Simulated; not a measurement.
How long does CCSD(T) take for CH3ClSi3?

CH3ClSi3 has 8 atoms, and is taken here as neutral and with spin multiplicity 1. A run at the CCSD(T)/def2-SVP level (101 basis functions) finished in 4.5 s, on 2 threads of an Arm Neoverse V1.

Neighbour distances: Si–Cl 2.08 Å, Si–Si 2.54 Å, Si–C 1.79 to 1.83 Å, Si–H 1.49 to 1.71 Å. Single points, run with an electronic-structure code. Each run used 2 threads of an Arm Neoverse V1.

Method   Basis                       Energy (hartree)  Correlation energy (hartree)  HOMO–LUMO gap (eV)  Dipole (D)  Wall time  Notes
PBE0     def2-TZVPD (239 functions)  −1368.06929       –                             4.98                2.01        11 s       also forces
MP2      def2-TZVPP (241 functions)  −1366.62724       −0.67430                      –                   –           6.9 s      21 frozen orbitals
CCSD(T)  def2-SVP (101 functions)    −1366.04841       −0.60324                      –                   –           4.5 s      21 frozen orbitals

No ratio to PBE0/def2-TZVPD is drawn for MP2/def2-TZVPP or CCSD(T)/def2-SVP, since the runs differ in settings.

The CCSD(T)/def2-SVP run was launched with:
    dft run input.yaml --threads 2 --pin off --max-ram 4350MiB --events-out events.jsonl --progress --plain --runs-dir runs

Each time is the wall time of a single run on a host shared with other jobs, which makes it rough. The program was a development build of December 2026, and later builds may differ in speed. Unless noted, its times include a search for a lower state from other starts. The results hold for the settings shown, and need not be converged.
